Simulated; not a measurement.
Timings for Ta3P3: PBE, CCSD(T) and more

Ta3P3 has 6 atoms, and is taken here as neutral and with spin multiplicity 1. A run at the CCSD(T)/def2-SVP level (150 basis functions) finished in 2.1 min, on 4 threads of an Arm Neoverse V1, building on an earlier run. Every run below took under five minutes.

Neighbour distances: Ta–Ta 2.37 to 2.99 Å, Ta–P 2.32 to 2.53 Å, P–P 2.11 Å. Single points, computed with an electronic-structure code. Settings: no search from other starts; core potential; started from an earlier run. Hardware for each run: 4 threads of an Arm Neoverse V1.

Method     Basis                      Energy (hartree)  Correlation energy (hartree)  HOMO–LUMO gap (eV)  Dipole (D)  Wall time  Notes
PBE-D4     def2-TZVP (231 functions)  −1194.79533       –                             0.67                4.86        5.5 s      also forces
r²SCAN-D4  def2-TZVP (231 functions)  −1195.12590       –                             0.82                –           12 s
PBE0-D4    def2-TZVP (231 functions)  −1194.69131       –                             1.86                –           10 s
ωB97M-V    def2-TZVP (231 functions)  −1194.72084       –                             4.91                –           42 s
B2PLYP     def2-TZVP (231 functions)  −1194.40271       –                             –                   –           19 s       15 frozen orbitals
CCSD(T)    def2-SVP (150 functions)   −1192.17428       −1.37401                      –                   –           2.1 min    15 frozen orbitals

No ratio to PBE-D4/def2-TZVP is drawn for the higher levels, since the runs differ in settings. The T1 diagnostic reaches 0.068, so coupled cluster is less dependable here than usual.

The CCSD(T)/def2-SVP run was launched with:
    dft run in.yaml --threads 4 --pin off --events-out ev --progress --plain --max-ram 4787MiB

Times are wall-clock times, each measured once on a host shared with other jobs, which makes it rough. The times of the program are those of a development build of December 2026. Results belong to these settings; their convergence is not shown here.
